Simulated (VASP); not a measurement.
Ag3Sb: results and run times by method

The system is a crystal of composition Ag3Sb. A run at the r²SCAN level (4 atoms, 7×7×2 k mesh) needed 4.5 min in VASP, with 1 MPI rank on an Intel Xeon Platinum 8259CL (Cascade Lake). Every run below took under five minutes.

Cell: 4 atoms, space group P-6m2, edges of 3.143, 3.143 and 9.616 Å, angles of 90°, 90° and 120°, 20.57 Å³ per atom. Single points with forces and stress, computed with VASP 6.6.1. Settings: no spin polarisation.

Method  Basis                 k mesh   Gap (eV)  Pressure (GPa)  Largest force (eV/Å)  Wall time  Hardware                                               Notes
LDA     PAW (Ag, Sb), 500 eV  8×8×3    none      −8.1            0.256                 16 s       1 MPI rank, Intel Xeon                                 also fields on a grid
PBEsol  PAW (Ag, Sb), 500 eV  18×18×4  none      −5.4            0.119                 2.1 min    1 MPI rank, AMD EPYC (Zen 5)
r²SCAN  PAW (Ag, Sb), 520 eV  7×7×2    none      −2.3            0.164                 4.5 min    1 MPI rank, Intel Xeon Platinum 8259CL (Cascade Lake)  also fields on a grid

No ratio to LDA is drawn for r²SCAN, since the runs differ in hardware and settings. The time of r²SCAN includes a first step with PBE, which took 53 s.

Each step of the r²SCAN run was launched with:
    mpirun -np 1 vasp_std > vasp.out

Each time is the wall time of a single run on a shared host, where other jobs can slow it. Results belong to these settings; their convergence is not shown here.
